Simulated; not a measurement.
# Timings for C8H6BF3Se: HF and r²SCAN

C8H6BF3Se (SMILES CC#CB1C=CC(=CC(F)(F)F)[Se]1) has 19 atoms, and is taken here as neutral and with spin multiplicity 1. A run at the r²SCAN-D4/def2-SVP level (230 basis functions) needed 1.4 s, on 8 threads of an Intel Xeon 6975P-C (Granite Rapids).

Neighbour distances include: C–Se 1.92 Å, B–Se 1.93 Å, C–F 1.34 to 1.35 Å, C–C 1.21 to 1.49 Å. Single points, computed with an electronic-structure code. Hardware for each run: 8 threads of an Intel Xeon 6975P-C (Granite Rapids).
- r²SCAN-D4 (def2-SVP, 230 functions; no search from other starts): 1.4 s; energy −3033.28063 hartree, HOMO–LUMO gap 2.78 eV
- HF (STO-3G, 84 functions): 0.30 s; energy −2994.74105 hartree

No cost ratio is given, since the runs differ in settings.

The r²SCAN-D4/def2-SVP run was launched with `dft run input.yaml --threads 8 --pin off --max-ram 13920MiB --events-out events.jsonl --progress --plain --runs-dir runs`.

Each time is the wall time of a single run on a host shared with other jobs, which makes it rough. The times of the program are those of a development build of December 2026. Unless noted, its times include a search for a lower state from other starts. The results hold for the settings shown, and need not be converged.
